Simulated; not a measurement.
The cost of calculations on AuCu2

AuCu2 has 3 atoms, and is taken here as neutral and with spin multiplicity 4, which need not be its ground state. A run at the CCSD(T)/def2-TZVP level (130 basis functions) finished in 29 s, on 4 threads of an Arm Neoverse V2, building on an earlier run. Every run below took under a minute.

Neighbour distances: Au–Cu 2.47 Å, Cu–Cu 2.42 Å. Single points, computed with an electronic-structure code. Settings: def2-TZVP (130 functions); unrestricted; no search from other starts; core potential; started from an earlier run. Each run used 4 threads of an Arm Neoverse V2.

Method      Energy (hartree)  Correlation energy (hartree)  Wall time  Notes
BLYP-D4     −3416.94036       –                             3.9 s
PBE-D4      −3416.31014       –                             3.3 s
r²SCAN-D4   −3416.78038       –                             8.0 s
PBE0-D4     −3416.23225       –                             7.5 s
r²SCAN0-D4  −3416.59323       –                             15 s
r²SCANh-D4  −3416.70386       –                             15 s
PBE-QIDH    −3415.44101       –                             27 s       18 frozen orbitals
RPA@PBE     −3414.10004       −1.65478                      6.0 s      18 frozen orbitals
CCSD(T)     −3413.75757       −1.14054                      29 s       18 frozen orbitals

No ratio to PBE-D4 is drawn for the higher levels, because of different settings or a start from an earlier run. ⟨S²⟩ of the unrestricted determinant reaches 4.03, against 3.75 for a pure spin state. The T1 diagnostic reaches 0.098, so coupled cluster is less dependable here than usual.

The CCSD(T) run was launched with:
    dft run in.yaml --threads 4 --pin off --events-out ev --progress --plain --max-ram 3916MiB

Each time is the wall time of a single run on a host shared with other jobs, which makes it rough. The program was a development build of December 2026, and later builds may differ in speed. Results belong to these settings; their convergence is not shown here.
